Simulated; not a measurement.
# The cost of calculations on C6H3F4

C6H3F4 (SMILES FC1=C(F)C(F)=C(F)C[CH+]1) has 13 atoms, and is taken here with a charge of +1 and with spin multiplicity 1. A run at the B2PLYP/def2-TZVPP level needed 39 s, on 4 threads of an Intel Xeon at 2.5 GHz (Skylake/Cascade Lake). Every run below took under a minute.

Neighbour distances: C–F 1.28 to 1.31 Å, C–C 1.35 to 1.47 Å, C–H 1.08 to 1.10 Å. Single points, run with an electronic-structure code. Settings: def2-TZVPP. Each one ran with 4 threads of an Intel Xeon at 2.5 GHz (Skylake/Cascade Lake).

| Method | Energy (hartree) | Wall time | Notes |
| --- | --- | --- | --- |
| LDA | −625.12677 | 6.7 s |  |
| PBE-D4 | −629.08859 | 10 s |  |
| r²SCAN-D4 | −629.44427 | 16 s |  |
| B3LYP-D4 | −629.74255 | 14 s |  |
| PBE0-D4 | −629.08912 | 15 s |  |
| ωB97M-V | −629.55372 | 32 s |  |
| B2PLYP | −629.31361 | 39 s | 10 frozen orbitals |

At the same numerical settings on the same kind of machine, r²SCAN-D4 took about 1.6 times as long as PBE-D4, ωB97M-V about 3.2 times and B2PLYP about 3.9 times.

The B2PLYP run was launched with `dft run input.yaml --threads 4 --pin off --max-ram 10240MiB --backend cpu --events-out ev --progress --plain --runs-dir out`.

Times are wall-clock times, each measured once on a shared host, where other jobs can slow it. The times of the program are those of a development build of December 2026. Unless noted, its times include a search for a lower state from other starts. Results belong to these settings; their convergence is not shown here.
